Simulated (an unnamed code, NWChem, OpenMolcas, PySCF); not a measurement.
# CH5BO at 16 levels of theory: results, times and hardware

CH5BO has 8 atoms, and is taken here as neutral and with spin multiplicity 1. A run at the CCSD(T)/def2-TZVPP level (163 basis functions) needed 17 s in the unnamed code, on 2 threads of an Arm Neoverse V2.

Neighbour distances include: B–O 1.36 Å, B–C 1.56 Å, O–H 0.96 Å, C–H 1.09 to 1.10 Å. Single points, run with the unnamed code. Each run used 2 threads of an Arm Neoverse V2.

| Method | Basis | Energy (hartree) | Correlation energy (hartree) | HOMO–LUMO gap (eV) | Wall time | Notes |
| --- | --- | --- | --- | --- | --- | --- |
| LDA | def2-TZVPP (163 functions) | −140.07192 | – | – | 0.65 s |  |
| PBE-D4 | def2-TZVPP (163 functions) | −141.11537 | – | – | 1.0 s |  |
| B97M-V | def2-TZVPP (163 functions) | −141.28765 | – | – | 4.8 s |  |
| r²SCAN-D4 | def2-TZVPP (163 functions) | −141.21683 | – | – | 2.1 s |  |
| HF | STO-3G (20 functions) | −138.57982 | – | – | 0.10 s |  |
| B3LYP-D4 | def2-TZVPP (163 functions) | −141.31706 | – | – | 1.3 s |  |
| PBE0-D4 | def2-TZVPP (163 functions) | −141.13165 | – | 8.78 | 1.3 s |  |
| ωB97M-V | def2-TZVPP (163 functions) | −141.23249 | – | – | 4.5 s |  |
| B2PLYP | def2-TZVPP (163 functions) | −141.18429 | – | – | 2.2 s | 3 frozen orbitals |
| MP2 | def2-QZVPP (321 functions) | −141.00958 | −0.56149 | – | 8.0 s | 3 frozen orbitals |
| RPA@PBE | def2-TZVPP (163 functions) | −141.28058 | −0.86896 | – | 2.4 s | 3 frozen orbitals |
| CCSD(T) | def2-TZVPP (163 functions) | −141.01173 | −0.57062 | – | 17 s | 3 frozen orbitals |

With matching settings and hardware, B2PLYP/def2-TZVPP took about 2.2 times as long as PBE-D4/def2-TZVPP, RPA@PBE/def2-TZVPP about 2.4 times and CCSD(T)/def2-TZVPP about 17 times. No ratio to PBE-D4/def2-TZVPP is drawn for MP2/def2-QZVPP, since the runs differ in settings.

Neighbour distances include: B–O 1.36 Å, B–C 1.56 Å, O–H 0.96 Å, C–H 1.09 to 1.10 Å. Single points, computed with OpenMolcas 26.06. Settings: 6-311+G** (96 functions). Hardware for each run: 1 thread of an Arm Neoverse V1.

| Method | Energy (hartree) | Correlation energy (hartree) | HOMO–LUMO gap (eV) | Dipole (D) | Notes |
| --- | --- | --- | --- | --- | --- |
| PBE | −141.09544 | – | 6.24 | 1.07 | also forces |
| r²SCAN | −141.19851 | – | 6.98 | 1.09 | also forces |
| HF | −140.42141 | – | 13.71 | 1.27 | also forces |
| PBE0 | −141.11168 | – | 8.68 | 1.12 | also forces |
| B2PLYP | −141.14401 | – | – | – | 3 frozen orbitals |
| MP2 | −140.87271 | −0.45130 | – | – | 3 frozen orbitals |
| CCSD(T) | −140.91743 | −0.49603 | – | – | 3 frozen orbitals; Cholesky decomposition |

The geometry is the same as just above. Single points, run with NWChem 7.3.0. Settings: 6-311+G** (96 functions). Hardware for each run: 1 thread of an Intel Xeon at 2.3 GHz.

| Method | Energy (hartree) | Correlation energy (hartree) | HOMO–LUMO gap (eV) | Dipole (D) | Notes |
| --- | --- | --- | --- | --- | --- |
| PBE | −141.09544 | – | 6.24 | 1.07 | also forces |
| HF | −140.42141 | – | – | – | also forces |
| PBE0 | −141.11168 | – | 8.68 | 1.12 | also forces |
| MP2 | −140.87271 | −0.45130 | – | – | 3 frozen orbitals; also forces |
| CCSD(T) | −140.91743 | −0.49603 | – | – | 3 frozen orbitals |

MP2 gives 91 % of the correlation energy of CCSD(T).

The geometry is the same as just above. Single points, run with PySCF 2.14.0. Each one ran with 1 thread of an Arm Neoverse V2.

| Method | Basis | Energy (hartree) | Correlation energy (hartree) | HOMO–LUMO gap (eV) | Dipole (D) | Notes |
| --- | --- | --- | --- | --- | --- | --- |
| PBE | aug-cc-pVDZ (114 functions) | −141.06833 | – | 6.22 | 0.96 | also forces |
| HF | def2-SVP (67 functions) | −140.27658 | – | 16.37 | 1.24 | also forces |
| PBE0 | def2-SVP (67 functions) | −140.96582 | – | 8.91 | 1.09 | also forces |
| B2PLYP | aug-cc-pVDZ (114 functions) | −141.11460 | – | – | – | 3 frozen orbitals |
| MP2 | cc-pVDZ (67 functions) | −140.81120 | −0.42115 | – | – | 3 frozen orbitals; also forces |
| CCSD | 6-31+G* (64 functions) | −140.79657 | −0.41938 | – | – | 3 frozen orbitals |

No ratio to PBE/aug-cc-pVDZ is drawn for the higher levels, since the runs differ in settings.

The CCSD(T)/def2-TZVPP run was launched with `dft run in.yaml --threads 2 --pin off --events-out ev --progress --plain --max-ram 4352MiB`.

Each time is the wall time of a single run on a host shared with other jobs, which makes it rough. The unnamed code was a development build of December 2026, and later builds may differ in speed. Unless noted, its times include a search for a lower state from other starts. The results hold for the settings shown, and need not be converged.
